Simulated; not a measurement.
# How long does PBE0 take for C2H3BeF3?

C2H3BeF3 has 9 atoms, and is taken here with a charge of +1 and with spin multiplicity 2. A run at the PBE0-D4/def2-TZVP level (192 basis functions) finished in 3.3 s, on 4 threads of an Arm Neoverse V2, building on an earlier run. Every run below took under ten seconds.

Neighbour distances: C–F 1.35 Å, Be–C 1.66 to 1.74 Å, C–H 1.10 Å. Single points, computed with an electronic-structure code. Settings: def2-TZVP (192 functions); unrestricted; no search from other starts; started from an earlier run. Each one ran with 4 threads of an Arm Neoverse V2.
- PBE-D4: 2.1 s; energy −391.65831 hartree
- r²SCAN-D4: 4.5 s; energy −391.88617 hartree
- PBE0-D4: 3.3 s; energy −391.64924 hartree

No ratio to PBE-D4 is drawn for r²SCAN-D4 or PBE0-D4, because of a start from an earlier run.

The PBE0-D4 run was launched with `dft run in.yaml --threads 4 --pin off --events-out ev --progress --plain --max-ram 3916MiB`.

Each time is the wall time of a single run on a host shared with other jobs, which makes it rough. The times of the program are those of a development build of December 2026. Results belong to these settings; their convergence is not shown here.
